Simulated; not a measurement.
# The cost of calculations on C4H8N2Si

C4H8N2Si (SMILES Nc1c[nH]cc1[SiH3]) has 15 atoms, and is taken here as neutral and with spin multiplicity 1. A run at the CCSD(T)/def2-SVP level (142 basis functions) finished in 18 s, on 2 threads of an Intel Xeon 6975P-C (Granite Rapids).

Neighbour distances include: Si–C 1.85 Å, C–N 1.35 to 1.39 Å, C–C 1.38 to 1.44 Å, Si–H 1.50 Å. Single points, run with an electronic-structure code. Each run used 2 threads of an Intel Xeon 6975P-C (Granite Rapids).
- MP2 (def2-TZVPP, 340 functions; 11 frozen orbitals): 12 s; energy −555.23270 hartree, correlation energy −1.18124 hartree
- CCSD(T) (def2-SVP, 142 functions; 11 frozen orbitals): 18 s; energy −554.70853 hartree, correlation energy −1.05406 hartree

No ratio is drawn from the two times, since the runs differ in settings.

Another geometry was used too. Neighbour distances include: Si–C 1.86 Å, C–N 1.35 to 1.39 Å, C–C 1.37 to 1.43 Å, Si–H 1.46 to 1.47 Å. Single point, run with an electronic-structure code. Settings: def2-SVP (142 functions); no search from other starts. r²SCAN-D4 took 2.3 s on 2 threads of an Intel Xeon 6975P-C (Granite Rapids). Result: energy −555.75789 hartree, HOMO–LUMO gap 4.63 eV.

The CCSD(T)/def2-SVP run was launched with `dft run input.yaml --threads 2 --pin off --max-ram 5220MiB --events-out events.jsonl --progress --plain --runs-dir runs`.

Times are wall-clock times, each measured once on a host shared with other jobs, which makes it rough. The times of the program are those of a development build of December 2026. Unless noted, its times include a search for a lower state from other starts. Results belong to these settings; their convergence is not shown here.
